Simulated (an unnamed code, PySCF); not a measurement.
# The cost of calculations on C3H13PSi2

C3H13PSi2 (SMILES CC(C)[SiH2][SiH2]P) has 19 atoms, and is taken here as neutral and with spin multiplicity 1. An NMR calculation at the PBE0/pcSseg-1 level (188 basis functions) took 28 s in PySCF, on 1 thread of an Arm Neoverse V2.

Neighbour distances include: Si–P 2.24 Å, Si–Si 2.33 Å, Si–C 1.91 Å, C–C 1.53 Å. NMR calculations, run with PySCF 2.14.0 (with in-house routines). Settings: pcSseg-1 (188 functions); density fitting. Each one ran with 1 thread of an Arm Neoverse V2.

| Method | Mean C shielding (ppm) | Mean H shielding (ppm) | HOMO–LUMO gap (eV) | Wall time | Notes |
| --- | --- | --- | --- | --- | --- |
| revPBE | 160.1 | 29.74 | 5.21 | 16 s | continuum solvent, acetone |
| PBE0 | 165.5 | 29.80 | 6.86 | 28 s | also field gradients and fields on a grid |

No cost ratio is given, since the runs differ in settings.

Another geometry was used too. Neighbour distances include: Si–P 2.24 Å, Si–Si 2.33 Å, Si–C 1.92 Å, C–C 1.53 Å. Single point, run with the unnamed code. Settings: def2-SVP (161 functions); no search from other starts. r²SCAN-D4 result: energy −1041.94789 hartree.

The r²SCAN-D4/def2-SVP run was launched with `dft run input.yaml --threads 4 --pin off --max-ram 7830MiB --events-out events.jsonl --progress --plain --runs-dir runs`.

Times are wall-clock times, each measured once on a host shared with other jobs, which makes it rough. Results belong to these settings; their convergence is not shown here.
